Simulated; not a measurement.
# The cost of calculations on AlP2H

AlP2H has 4 atoms, and is taken here as neutral and with spin multiplicity 5, which need not be its ground state. A run at the CCSDT(Q)/cc-pVDZ level (59 basis functions) finished in 94 s, on 1 thread of an Arm Neoverse V2. Every run below took under five minutes.

Neighbour distances: P–P 2.08 Å, Al–P 2.38 Å, P–H 1.42 Å. Single points, computed with an electronic-structure code. Hardware for each run: 1 thread of an Arm Neoverse V2.

| Method | Basis | Energy (hartree) | Correlation energy (hartree) | Wall time | Notes |
| --- | --- | --- | --- | --- | --- |
| BLYP | cc-pVDZ (59 functions) | −925.58752 | – | 9.5 s | unrestricted |
| PBE | cc-pVDZ (59 functions) | −925.14470 | – | 9.5 s | unrestricted |
| r²SCAN | cc-pVDZ (59 functions) | −925.52118 | – | 15 s | unrestricted |
| HF | cc-pVDZ (59 functions) | −923.88532 | – | 2.6 s | unrestricted |
| HSE06 | cc-pVDZ (59 functions) | −925.20534 | – | 6.5 s | unrestricted |
| PBE0 | cc-pVDZ (59 functions) | −925.22444 | – | 3.8 s | unrestricted |
| ωB97M-V | cc-pVDZ (59 functions) | −925.51845 | – | 15 s | unrestricted |
| B2PLYP | cc-pVDZ (59 functions) | −925.20163 | – | 3.7 s | 15 frozen orbitals; unrestricted |
| MP2 | 6-31G* (59 functions) | −924.03167 | −0.20884 | 6.0 s | 15 frozen orbitals; restricted open-shell |
| RPA@PBE | cc-pVDZ (59 functions) | −924.29530 | −0.44862 | 15 s | 15 frozen orbitals; unrestricted |
| CCSD(T) | cc-pVDZ (59 functions) | −924.16084 | −0.27552 | 21 s | 15 frozen orbitals; unrestricted |
| CCSDT(Q) | cc-pVDZ (59 functions) | −924.16418 | −0.27885 | 94 s | 15 frozen orbitals; unrestricted |

No ratio to PBE/cc-pVDZ is drawn for the higher levels, because of different settings or searches for a lower state. CCSDT(Q)/cc-pVDZ lies 3.34 millihartree below CCSD(T)/cc-pVDZ.

The CCSDT(Q)/cc-pVDZ run was launched with `dft run in.yaml --threads 1 --pin off --events-out ev --progress --plain --max-ram 2393MiB`.

Each time is the wall time of a single run on a shared host, where other jobs can slow it. The program was a development build of December 2026, and later builds may differ in speed. Unless noted, its times include a search for a lower state from other starts. The results hold for the settings shown, and need not be converged.
